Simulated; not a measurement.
# Timings for B5H3: PBE, CCSD(T) and more

B5H3 has 8 atoms, and is taken here as neutral and with spin multiplicity 1. A run at the CCSD(T)/def2-TZVPP level (197 basis functions) finished in 19 s, on 4 threads of an Intel Xeon at 2.7 GHz, building on an earlier run.

Neighbour distances: B–B 1.55 to 1.80 Å, B–H 1.20 to 1.21 Å. Single points, computed with an electronic-structure code. Settings: no search from other starts; started from an earlier run. Hardware for each run: 4 threads of an Intel Xeon at 2.7 GHz.
- PBE-D4 (def2-TZVP, 173 functions; also forces): 1.6 s; energy −125.75135 hartree, HOMO–LUMO gap 1.98 eV, dipole 1.72 D
- r²SCAN-D4 (def2-TZVP, 173 functions): 1.6 s; energy −125.86964 hartree, HOMO–LUMO gap 2.36 eV
- HF (def2-TZVP, 173 functions): 0.70 s; energy −125.03774 hartree, HOMO–LUMO gap 9.49 eV
- B3LYP-D4 (def2-TZVP, 173 functions): 1.6 s; energy −125.97791 hartree, HOMO–LUMO gap 3.54 eV
- PBE0-D4 (def2-TZVP, 173 functions): 1.7 s; energy −125.77540 hartree, HOMO–LUMO gap 3.87 eV
- CCSD(T) (def2-TZVPP, 197 functions; 5 frozen orbitals): 19 s; energy −125.59379 hartree, correlation energy −0.55561 hartree

No ratio to PBE-D4/def2-TZVP is drawn for the higher levels, since the runs differ in settings.

The CCSD(T)/def2-TZVPP run was launched with `dft run in.yaml --threads 4 --pin off --events-out ev --progress --plain --max-ram 3916MiB`.

Times are wall-clock times, each measured once on a shared host, where other jobs can slow it. The times of the program are those of a development build of December 2026. The results hold for the settings shown, and need not be converged.
